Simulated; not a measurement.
# What PBE and CCSD(T) cost for CH4BNO

CH4BNO has 8 atoms, and is taken here with a charge of +1 and with spin multiplicity 2. A run at the CCSD(T)/def2-TZVPP level (180 basis functions) took 6.7 min, on 2 threads of an AMD EPYC 9B14. Every run below took under ten minutes.

Neighbour distances include: C–O 1.31 Å, C–N 1.27 Å, B–N 1.67 Å, B–C 1.56 Å. Single points, computed with an electronic-structure code. Settings: unrestricted. Each run used 2 threads of an AMD EPYC 9B14.

| Method | Basis | Energy (hartree) | Correlation energy (hartree) | Wall time | Notes |
| --- | --- | --- | --- | --- | --- |
| PBE-D4 | def2-TZVPP (180 functions) | −194.77996 | – | 3.2 s |  |
| r²SCAN-D4 | def2-TZVPP (180 functions) | −194.89950 | – | 7.0 s |  |
| B3LYP-D4 | def2-TZVPP (180 functions) | −195.01328 | – | 4.4 s |  |
| PBE0-D4 | def2-TZVPP (180 functions) | −194.77766 | – | 4.7 s |  |
| ωB97M-V | def2-TZVPP (180 functions) | −194.92208 | – | 19 s |  |
| B2PLYP | def2-TZVPP (180 functions) | −194.84197 | – | 7.0 s | 4 frozen orbitals |
| MP2 | def2-QZVPP (348 functions) | −194.58473 | −0.70709 | 43 s | 4 frozen orbitals |
| CCSD(T) | def2-TZVPP (180 functions) | −194.59656 | −0.72766 | 6.7 min | 4 frozen orbitals |

No ratio to PBE-D4/def2-TZVPP is drawn for the higher levels, because of different settings or searches for a lower state.

The CCSD(T)/def2-TZVPP run was launched with `dft run in.yaml --threads 2 --pin off --events-out ev --progress --plain --max-ram 4352MiB`.

Times are wall-clock times, each measured once on a shared host, where other jobs can slow it. The program was a development build of December 2026, and later builds may differ in speed. Unless noted, its times include a search for a lower state from other starts. Results belong to these settings; their convergence is not shown here.
